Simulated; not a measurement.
# What PBE and CCSD(T) cost for H2OCl

H2OCl has 4 atoms, and is taken here as neutral and with spin multiplicity 2. A run at the CCSD(T)/def2-TZVPP level (101 basis functions) took 14 s, on 2 threads of an Intel Xeon Platinum 8488C (Sapphire Rapids).

Neighbour distances: O–H 0.96 Å. No bond of normal length joins H2O and Cl, which come within 2.46 Å. Single points, run with an electronic-structure code. Settings: unrestricted. Hardware for each run: 2 threads of an Intel Xeon Platinum 8488C (Sapphire Rapids).

| Method | Basis | Energy (hartree) | Correlation energy (hartree) | Wall time | Notes |
| --- | --- | --- | --- | --- | --- |
| BLYP-D4 | def2-TZVPP (101 functions) | −536.61712 | – | 2.0 s |  |
| PBE-D4 | def2-TZVPP (101 functions) | −536.35816 | – | 1.8 s |  |
| B97M-V | def2-TZVPP (101 functions) | −536.47697 | – | 4.2 s |  |
| r²SCAN-D4 | def2-TZVPP (101 functions) | −536.55612 | – | 3.4 s |  |
| HF | STO-3G (16 functions) | −529.50681 | – | 0.15 s |  |
| B3LYP-D4 | def2-TZVPP (101 functions) | −536.64634 | – | 2.1 s |  |
| PBE0-D4 | def2-TZVPP (101 functions) | −536.39044 | – | 2.3 s |  |
| ωB97M-V | def2-TZVPP (101 functions) | −536.56822 | – | 9.0 s |  |
| B2PLYP | def2-TZVPP (101 functions) | −536.44281 | – | 3.5 s | 6 frozen orbitals |
| MP2 | def2-QZVPP (187 functions) | −536.01848 | −0.46858 | 15 s | 6 frozen orbitals |
| RPA@PBE | def2-TZVPP (101 functions) | −536.21386 | −0.71620 | 3.6 s | 6 frozen orbitals |
| CCSD(T) | def2-TZVPP (101 functions) | −536.00504 | −0.47167 | 14 s | 6 frozen orbitals |

No ratio to PBE-D4/def2-TZVPP is drawn for the higher levels, because of different settings or searches for a lower state.

The CCSD(T)/def2-TZVPP run was launched with `dft run in.yaml --threads 2 --pin off --events-out ev --progress --plain --max-ram 4352MiB`.

Times are wall-clock times, each measured once on a host shared with other jobs, which makes it rough. The program was a development build of December 2026, and later builds may differ in speed. Unless noted, its times include a search for a lower state from other starts. The results hold for the settings shown, and need not be converged.
